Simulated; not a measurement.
# B2Br4: results and run times by method

B2Br4 has 6 atoms, and is taken here as neutral and with spin multiplicity 3, which need not be its ground state. A run at the PBE0-D4/def2-TZVP level (254 basis functions) took 18 s, on 4 threads of an Intel Xeon 6975P-C (Granite Rapids). Every run below took under a minute.

Neighbour distances: B–Br 1.91 Å, B–B 1.68 Å. Single points, computed with an electronic-structure code. Settings: def2-TZVP (254 functions); unrestricted; no search from other starts. Each run used 4 threads of an Intel Xeon 6975P-C (Granite Rapids).
- PBE-D4 (started from an earlier run): 3.6 s; energy −10344.73750 hartree
- r²SCAN-D4 (started from an earlier run): 21 s; energy −10346.25766 hartree
- PBE0-D4: 18 s; energy −10345.08625 hartree

No ratio to PBE-D4 is drawn for r²SCAN-D4 or PBE0-D4, because of different settings or a start from an earlier run.

The PBE0-D4 run was launched with `dft run in.yaml --threads 4 --pin off --events-out ev --progress --plain --max-ram 8704MiB`.

Each time is the wall time of a single run on a host shared with other jobs, which makes it rough. The times of the program are those of a development build of December 2026. Results belong to these settings; their convergence is not shown here.
